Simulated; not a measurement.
What PBE and MP2 cost for C3HN

C3HN (SMILES [C-]#[N+]C#C) has 5 atoms, and is taken here as neutral and with spin multiplicity 1. A geometry optimisation at the MP2/def2-TZVPP level (138 basis functions) took 30 s, on 2 threads of an Arm Neoverse N1. Every run below took under five minutes.

Neighbour distances at the start: C–N 1.18 to 1.30 Å, C–C 1.20 Å, C–H 1.06 Å. Geometry optimisations, computed with an electronic-structure code.

Method     Basis                       Energy (hartree)  Correlation energy (hartree)  Dipole (D)  Wall time  Hardware                                        Notes
PBE-D4     def2-TZVPP (138 functions)  −169.39292        –                             3.05        5.3 s      2 threads, Intel Xeon 6975P-C (Granite Rapids)
r²SCAN-D4  def2-TZVPP (138 functions)  −169.49611        –                             3.02        5.5 s      2 threads, Intel Xeon 6975P-C (Granite Rapids)
B3LYP-D4   def2-TZVPP (138 functions)  −169.60708        –                             2.94        5.5 s      2 threads, Intel Xeon 6975P-C (Granite Rapids)
B2PLYP     def2-TZVPP (138 functions)  −169.46392        –                             –           16 s       2 threads, Intel Xeon 6975P-C (Granite Rapids)  4 frozen orbitals
MP2        def2-TZVPP (138 functions)  −169.19428        −0.61910                      –           30 s       2 threads, Arm Neoverse N1                      4 frozen orbitals
CCSD(T)    cc-pV(T+d)Z                 −169.23583        −0.66615                      –           4.2 min    4 threads, AMD EPYC 7R43 (Zen 3)                4 frozen orbitals

No ratio to PBE-D4/def2-TZVPP is drawn for the higher levels, because of different hardware or settings or possibly different numbers of steps.

The MP2/def2-TZVPP run was launched with:
    dft run input.yaml --threads 2 --pin off --max-ram 5120MiB --backend cpu --events-out ev --progress --plain --runs-dir out

Each time is the wall time of a single run on a shared host, where other jobs can slow it. The program was a development build of December 2026, and later builds may differ in speed. Unless noted, its times include a search for a lower state from other starts. The results hold for the settings shown, and need not be converged.
